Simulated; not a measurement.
# What HF and r²SCAN cost for CHClSn

CHClSn has 4 atoms, and is taken here as neutral and with spin multiplicity 1. A run at the r²SCAN-D4/def2-SVP level (63 basis functions) needed 4.2 s, on 1 thread of an AMD EPYC (Zen 3). Every run below took under ten seconds.

Neighbour distances: Sn–Cl 2.68 Å, Sn–C 2.02 Å, C–Cl 1.82 Å, C–H 1.08 Å. Single points, computed with an electronic-structure code. Each one ran with 1 thread of an AMD EPYC (Zen 3).

| Method | Basis | Energy (hartree) | HOMO–LUMO gap (eV) | Wall time | Notes |
| --- | --- | --- | --- | --- | --- |
| r²SCAN-D4 | def2-SVP (63 functions) | −712.98078 | 2.02 | 4.2 s | no search from other starts; core potential |
| HF | STO-3G (42 functions) | −6455.73755 | – | 2.8 s |  |

No cost ratio is given, since the runs differ in settings.

The r²SCAN-D4/def2-SVP run was launched with `dft run input.yaml --threads 1 --pin off --max-ram 2610MiB --events-out events.jsonl --progress --plain --runs-dir runs`.

Each time is the wall time of a single run on a shared host, where other jobs can slow it. The program was a development build of December 2026, and later builds may differ in speed. Unless noted, its times include a search for a lower state from other starts. Results belong to these settings; their convergence is not shown here.
